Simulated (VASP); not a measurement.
# What PBE and r²SCAN cost for C16H

The system is a slab of composition C16H. A run at the r²SCAN level (17 atoms, 12×4×1 k mesh) finished in 68 min in VASP, with 1 MPI rank on an Intel Xeon (Emerald Rapids).

Cell: 17 atoms, edges of 2.465, 6.744 and 26.827 Å, angles of 90°. Single point with forces and stress, computed with VASP 6.6.1. Settings: plane waves to 520 eV with PAW (C, H); a 12×5×1 k mesh; no spin polarisation. PBE-D3(BJ) took 13 min with 1 MPI rank on an AMD EPYC (Zen 5). Result: no gap, largest force 3.067 eV/Å.

The forces show that the atoms are well away from equilibrium.

Another structure of this composition: 17 atoms, edges of 2.456, 7.040 and 26.798 Å, angles of 90°. Single point with forces, stress and fields on a grid, run with VASP 6.6.1. Settings: plane waves to 580 eV with PAW (C, H); a 12×4×1 k mesh; no spin polarisation. r²SCAN took 68 min with 1 MPI rank on an Intel Xeon (Emerald Rapids). Result: no gap, largest force 3.305 eV/Å.

The forces show that the atoms are well away from equilibrium. The time of r²SCAN includes a first step with PBE, which took 19 min.

Each step of the r²SCAN run was launched with `mpirun -np 1 vasp_std > vasp.out`.

Times are wall-clock times, each measured once on a host shared with other jobs, which makes it rough. Results belong to these settings; their convergence is not shown here.
